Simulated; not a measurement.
# MgSi2H6: results and run times by method

MgSi2H6 has 9 atoms, and is taken here as neutral and with spin multiplicity 1. A run at the r²SCAN-D4/def2-SVP level (84 basis functions) finished in 2.6 s, on 1 thread of an Arm Neoverse V2.

Neighbour distances: Mg–Si 2.56 Å, Si–H 1.48 Å, Mg–H 1.62 Å. No bond of normal length joins MgSi2H5 and H, which come within 2.30 Å. Single points, run with an electronic-structure code. Each run used 1 thread of an Arm Neoverse V2.
- r²SCAN-D4 (def2-SVP, 84 functions; no search from other starts): 2.6 s; energy −782.17890 hartree
- HF (STO-3G, 33 functions): 0.14 s; energy −771.58680 hartree

No ratio is drawn from the two times, since the runs differ in settings.

The r²SCAN-D4/def2-SVP run was launched with `dft run input.yaml --threads 1 --pin off --max-ram 2610MiB --events-out events.jsonl --progress --plain --runs-dir runs`.

Times are wall-clock times, each measured once on a shared host, where other jobs can slow it. The program was a development build of December 2026, and later builds may differ in speed. Unless noted, its times include a search for a lower state from other starts. The results hold for the settings shown, and need not be converged.
